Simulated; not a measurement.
# The cost of calculations on Ga6Sb6

Ga6Sb6 has 12 atoms, and is taken here with a charge of +1 and with spin multiplicity 2. A run at the PBE-QIDH/def2-TZVP level (588 basis functions) needed 18 s, on one NVIDIA H100 GPU and 2 threads of an AMD EPYC 7R13 (Zen 3), building on an earlier run. Every run below took under a minute.

Neighbour distances: Sb–Sb 3.07 Å, Ga–Sb 2.51 to 3.25 Å, Ga–Ga 2.55 to 3.05 Å. Single points, run with an electronic-structure code. Settings: def2-TZVP (588 functions); unrestricted; no search from other starts; density fitting; core potential. Each one ran with one NVIDIA H100 GPU and 2 threads of an AMD EPYC 7R13 (Zen 3).
- PBE-D4 (started from an earlier run): 7.0 s; energy −12989.20860 hartree
- PBE0-D4: 13 s; energy −12989.46728 hartree
- PBE-QIDH (78 frozen orbitals; started from an earlier run): 18 s; energy −12986.20063 hartree

No ratio to PBE-D4 is drawn for PBE0-D4 or PBE-QIDH, because of different settings or a start from an earlier run.

The PBE-QIDH run was launched with `dft run in.yaml --threads 2 --pin off --events-out ev --progress --plain --max-ram 32768MiB --backend cuda --devices 0, --max-vram 18GiB`.

Times are wall-clock times, each measured once on a host shared with other jobs, which makes it rough. Other jobs may have used the GPU too. The times of the program are those of a development build of December 2026. Results belong to these settings; their convergence is not shown here.
